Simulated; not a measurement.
CH4BFSi: results and run times by method

CH4BFSi (SMILES B[SiH]=CF) has 8 atoms, and is taken here as neutral and with spin multiplicity 1. A geometry optimisation at the PBE0/def2-SVP level (80 basis functions) took 24 s, on 1 thread of an Arm Neoverse V1.

Neighbour distances at the start include: Si–C 1.78 Å, B–Si 1.91 Å, C–F 1.36 Å, Si–H 1.47 Å. Geometry optimisations, run with an electronic-structure code.

Method    Basis                    Energy (hartree)  Dipole (D)  Wall time  Hardware                                       Notes
BHLYP-D4  6-31G (48 functions)     −454.43149        1.61        14 s       1 thread, Intel Xeon 6975P-C (Granite Rapids)  unrestricted
PBE0      def2-SVP (80 functions)  −454.06900        1.19        24 s       1 thread, Arm Neoverse V1

No ratio is drawn from the two times, since the runs differ in hardware and settings. ⟨S²⟩ of the unrestricted determinant reaches 0.17, against 0.00 for a pure spin state.

The PBE0/def2-SVP run was launched with:
    dft run input.yaml --threads 1 --pin off --max-ram 2048MiB --backend cpu --events-out ev --progress --plain --runs-dir out

Each time is the wall time of a single run on a shared host, where other jobs can slow it. The times of the program are those of a development build of December 2026. Unless noted, its times include a search for a lower state from other starts. Results belong to these settings; their convergence is not shown here.
